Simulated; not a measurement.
# What PBE and RPA@PBE cost for Os3

Os3 has 3 atoms, and is taken here with a charge of −1 and with spin multiplicity 6, which need not be its ground state. A run at the RPA@PBE/def2-TZVPD level (129 basis functions) took 9.5 s, on 4 threads of an AMD EPYC 7B13 (Zen 3), building on an earlier run.

Neighbour distances: Os–Os 2.29 to 2.45 Å. Single points, computed with an electronic-structure code. Settings: def2-TZVPD (129 functions); unrestricted; no search from other starts; core potential; started from an earlier run. Each one ran with 4 threads of an AMD EPYC 7B13 (Zen 3).

| Method | Energy (hartree) | Correlation energy (hartree) | Wall time | Notes |
| --- | --- | --- | --- | --- |
| LDA | −271.63676 | – | 4.6 s |  |
| PBE-D4 | −272.16236 | – | 9.0 s |  |
| r²SCAN-D4 | −272.12227 | – | 15 s |  |
| BHLYP-D4 | −271.46857 | – | 17 s |  |
| CAM-B3LYP-D4 | −271.74928 | – | 12 s |  |
| r²SCAN0-D4 | −271.88817 | – | 17 s |  |
| PBE-QIDH | −271.44375 | – | 12 s | no frozen orbitals |
| RPA@PBE | −271.07195 | −1.87961 | 9.5 s | no frozen orbitals |

No ratio to PBE-D4 is drawn for the higher levels, because of a start from an earlier run. The highest filled level lies above zero in at least one run, where the extra charge is then held only by the finite basis. ⟨S²⟩ of the unrestricted determinant reaches 10.56, against 8.75 for a pure spin state.

The RPA@PBE run was launched with `dft run in.yaml --threads 4 --pin off --events-out ev --progress --plain --max-ram 3916MiB`.

Each time is the wall time of a single run on a shared host, where other jobs can slow it. The program was a development build of December 2026, and later builds may differ in speed. Results belong to these settings; their convergence is not shown here.
